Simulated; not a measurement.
The cost of calculations on GaAlBSiH3

GaAlBSiH3 has 7 atoms, and is taken here as neutral and with spin multiplicity 1. A run at the r²SCAN-D4/def2-SVP level (97 basis functions) finished in 3.3 s, on 1 thread of an Arm Neoverse V2. Every run below took under ten seconds.

Neighbour distances include: Ga–Si 2.47 Å, Ga–Al 2.75 Å, Ga–B 2.33 Å, Al–Si 2.44 Å. Single points, computed with an electronic-structure code. Hardware for each run: 1 thread of an Arm Neoverse V2.

Method     Basis                    Energy (hartree)  Wall time  Notes
r²SCAN-D4  def2-SVP (97 functions)  −2482.78758       3.3 s      no search from other starts
HF         STO-3G (44 functions)    −2451.41487       1.5 s

No ratio is drawn from the two times, since the runs differ in settings.

The r²SCAN-D4/def2-SVP run was launched with:
    dft run input.yaml --threads 1 --pin off --max-ram 2610MiB --events-out events.jsonl --progress --plain --runs-dir runs

Times are wall-clock times, each measured once on a shared host, where other jobs can slow it. The program was a development build of December 2026, and later builds may differ in speed. Unless noted, its times include a search for a lower state from other starts. The results hold for the settings shown, and need not be converged.
